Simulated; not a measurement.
# Timings for C10H24Si: PBE, RPA@PBE and more

C10H24Si has 35 atoms, and is taken here as neutral and with spin multiplicity 1. A run at the RPA@PBE/def2-SVP level (278 basis functions) finished in 19 s, on 4 threads of an Arm Neoverse V1, building on an earlier run. Every run below took under a minute.

Neighbour distances: Si–C 1.90 to 1.95 Å, C–C 1.54 Å, C–H 1.11 Å. Single points, computed with an electronic-structure code. Settings: no search from other starts. Each run used 4 threads of an Arm Neoverse V1.

| Method | Basis | Energy (hartree) | Correlation energy (hartree) | HOMO–LUMO gap (eV) | Wall time | Notes |
| --- | --- | --- | --- | --- | --- | --- |
| PBE-D4 | def2-SVP (278 functions) | −683.97394 | – | 6.29 | 7.0 s | started from an earlier run |
| r²SCAN-D4 | def2-TZVP (491 functions) | −684.92867 | – | 6.66 | 24 s | started from an earlier run |
| HF | 6-31G (151 functions) | −681.38887 | – | 14.95 | 2.5 s |  |
| B3LYP-D4 | 6-31G (151 functions) | −684.98958 | – | 8.31 | 5.5 s |  |
| PBE0-D4 | def2-SVP (278 functions) | −684.09399 | – | 8.35 | 12 s | started from an earlier run |
| MP2 | def2-SVP (278 functions) | −682.81224 | −1.57684 | – | 12 s | 15 frozen orbitals; started from an earlier run |
| RPA@PBE | def2-SVP (278 functions) | −683.81504 | −2.66078 | – | 19 s | 15 frozen orbitals; started from an earlier run |

With matching settings and hardware, B3LYP-D4/6-31G took about 2.2 times as long as HF/6-31G. No ratio to HF/6-31G is drawn for PBE0-D4/def2-SVP, MP2/def2-SVP or RPA@PBE/def2-SVP, since the runs differ in settings.

The RPA@PBE/def2-SVP run was launched with `dft run in.yaml --threads 4 --pin off --events-out ev --progress --plain --max-ram 6963MiB`.

Times are wall-clock times, each measured once on a host shared with other jobs, which makes it rough. The times of the program are those of a development build of December 2026. Results belong to these settings; their convergence is not shown here.
